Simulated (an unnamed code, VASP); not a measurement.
How long does r²SCAN take for Na2ZnSe2?

The system is a crystal of composition Na2ZnSe2. A relaxation of cell and atoms at the r²SCAN+rVV10 level (10 atoms, 6×6×2 k mesh) took 85 min in VASP, with 1 MPI rank on an AMD EPYC (Zen 3).

Starting cell: 10 atoms, space group P6_3/mmc, edges of 4.129, 4.129 and 15.367 Å, angles of 90°, 90° and 120°, 22.69 Å³ per atom. Relaxation of cell and atoms, run with VASP 6.6.1. Settings: plane waves to 550 eV with PAW (Na_pv, Se, Zn); a 6×6×2 k mesh; no spin polarisation. r²SCAN+rVV10 took 85 min with 1 MPI rank on an AMD EPYC (Zen 3). Result: relaxed volume 22.63 Å³/atom, gap 0.70 eV.

The time of r²SCAN+rVV10 includes a first relaxation with PBE, which took 19 min.

Starting cell: 10 atoms, space group P6_3/mmc, edges of 4.245, 4.245 and 15.083 Å, angles of 90°, 90° and 120°, 23.54 Å³ per atom. Relaxation of cell and atoms, computed with the unnamed code. Settings: plane waves to 420 eV with PAW; a 6×6×2 k mesh; no spin polarisation; PBEsol. Result: relaxed volume 22.69 Å³/atom, gap 0.10 eV.

Each step of the r²SCAN+rVV10 run was launched with:
    mpirun -np 1 vasp_std > vasp.out

Each time is the wall time of a single run on a host shared with other jobs, which makes it rough. The unnamed code was a development build of December 2026. Gaps are read on the k mesh, which can miss the band edges. Results belong to these settings; their convergence is not shown here.
